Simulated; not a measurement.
# How long does CCSD(T) take for LiBSiH5O?

LiBSiH5O has 9 atoms, and is taken here with a charge of +1 and with spin multiplicity 1. A run at the CCSD(T)/def2-TZVPP level (193 basis functions) finished in 40 s, on 2 threads of an Arm Neoverse V2.

Neighbour distances include: Si–O 1.79 Å, B–Si 2.00 Å, Li–Si 2.90 Å, B–O 1.52 Å. Single points, run with an electronic-structure code. Settings: def2-TZVPP (193 functions). Each run used 2 threads of an Arm Neoverse V2.
- PBE-D4: 1.8 s; energy −399.64273 hartree
- r²SCAN-D4: 4.0 s; energy −399.85683 hartree
- B3LYP-D4: 2.5 s; energy −399.98566 hartree
- PBE0-D4: 2.5 s; energy −399.68521 hartree, HOMO–LUMO gap 6.47 eV
- ωB97M-V: 8.5 s; energy −399.86553 hartree
- CCSD(T) (7 frozen orbitals): 40 s; energy −399.27998 hartree, correlation energy −0.57538 hartree

At the same numerical settings on the same kind of machine, r²SCAN-D4 took about 2.3 times as long as PBE-D4, ωB97M-V about 4.9 times and CCSD(T) about 23 times.

The CCSD(T) run was launched with `dft run in.yaml --threads 2 --pin off --events-out ev --progress --plain --max-ram 4352MiB`.

Each time is the wall time of a single run on a shared host, where other jobs can slow it. The program was a development build of December 2026, and later builds may differ in speed. Unless noted, its times include a search for a lower state from other starts. The results hold for the settings shown, and need not be converged.
